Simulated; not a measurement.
# What PBEsol and r²SCAN cost for RbLaS2

The system is a crystal of composition RbLaS2. A relaxation of cell and atoms at the r²SCAN+rVV10 level (8 atoms, 6×6×6 k mesh) finished in 73 s, on 4 threads of an Arm Neoverse V1.

Starting cell: 8 atoms, space group I4_1/amd, edges of 7.624 Å, angles of 133.1°, 133.1° and 68.5°, 28.99 Å³ per atom. Relaxation of cell and atoms, computed with an electronic-structure code. Settings: plane waves to 500 eV with PAW; a 6×6×6 k mesh; no spin polarisation. r²SCAN+rVV10 took 73 s on 4 threads of an Arm Neoverse V1. Result: relaxed volume 29.63 Å³/atom, gap 2.41 eV.

Starting cell: 8 atoms, space group I4_1/amd, edges of 7.958 Å, angles of 135.2°, 135.2° and 65.3°, 30.85 Å³ per atom. Relaxation of cell and atoms, computed with an electronic-structure code. Settings: plane waves to 420 eV with PAW; a 6×6×6 k mesh; no spin polarisation. PBEsol took 30 s on 4 threads of an Arm Neoverse V1. Result: relaxed volume 28.99 Å³/atom, gap 1.99 eV.

The r²SCAN+rVV10 run was launched with `dft run input.yaml --threads 4 --pin off --max-ram 4608MiB --backend cpu --events-out ev --progress --plain --runs-dir out`.

Each time is the wall time of a single run on a shared host, where other jobs can slow it. The times of the program are those of a development build of December 2026. Gaps are read on the k mesh, which can miss the band edges. Results belong to these settings; their convergence is not shown here.
